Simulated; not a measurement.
# What HF and r²SCAN cost for C4H2Li

C4H2Li has 7 atoms, and is taken here with a charge of −1 and with spin multiplicity 1. A run at the r²SCAN-D4/def2-SVPD level (108 basis functions) needed 1.6 s, on 2 threads of an Arm Neoverse V2. Every run below took under ten seconds.

Neighbour distances: C–C 1.24 to 1.66 Å, Li–C 2.16 to 2.21 Å, C–H 1.07 Å, Li–H 1.46 Å. Single points, computed with an electronic-structure code. Hardware for each run: 2 threads of an Arm Neoverse V2.
- r²SCAN-D4 (def2-SVPD, 108 functions; no search from other starts): 1.6 s; energy −160.72553 hartree
- HF (STO-3G, 27 functions): 0.08 s; energy −157.76946 hartree

No cost ratio is given, since the runs differ in settings.

The r²SCAN-D4/def2-SVPD run was launched with `dft run input.yaml --threads 2 --pin off --max-ram 4350MiB --events-out events.jsonl --progress --plain --runs-dir runs`.

Each time is the wall time of a single run on a shared host, where other jobs can slow it. The program was a development build of December 2026, and later builds may differ in speed. Unless noted, its times include a search for a lower state from other starts. Results belong to these settings; their convergence is not shown here.
